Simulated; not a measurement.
# C3HS at 2 levels of theory: results, times and hardware

C3HS (SMILES [C-]#CC=S) has 5 atoms, and is taken here with a charge of −1 and with spin multiplicity 3, which need not be its ground state. A run at the PBE0/def2-TZVPD level (166 basis functions) needed 3.2 min, on 1 thread of an Intel Xeon at 2.5 GHz (Skylake/Cascade Lake). Every run below took under five minutes.

Neighbour distances: C–S 1.68 Å, C–C 1.26 to 1.38 Å, C–H 1.10 Å. Single point, computed with an electronic-structure code. Settings: def2-TZVPD (166 functions); unrestricted. PBE0 took 3.2 min on 1 thread of an Intel Xeon at 2.5 GHz (Skylake/Cascade Lake). Result: energy −512.73311 hartree.

Another geometry was used too. Neighbour distances: C–S 1.68 Å, C–C 1.25 to 1.36 Å, C–H 1.10 Å. Single point, run with an electronic-structure code. Settings: def2-SVPD (95 functions); unrestricted; no search from other starts. r²SCAN-D4 took 20 s on 1 thread of an Intel Xeon at 2.5 GHz (Skylake/Cascade Lake). Result: energy −512.67116 hartree.

A busy host probably lengthened the run of r²SCAN-D4.

The PBE0/def2-TZVPD run was launched with `dft run input.yaml --threads 1 --pin off --max-ram 2610MiB --events-out events.jsonl --progress --plain --runs-dir runs`.

Times are wall-clock times, each measured once on a host shared with other jobs, which makes it rough. The times of the program are those of a development build of December 2026. Unless noted, its times include a search for a lower state from other starts. The results hold for the settings shown, and need not be converged.
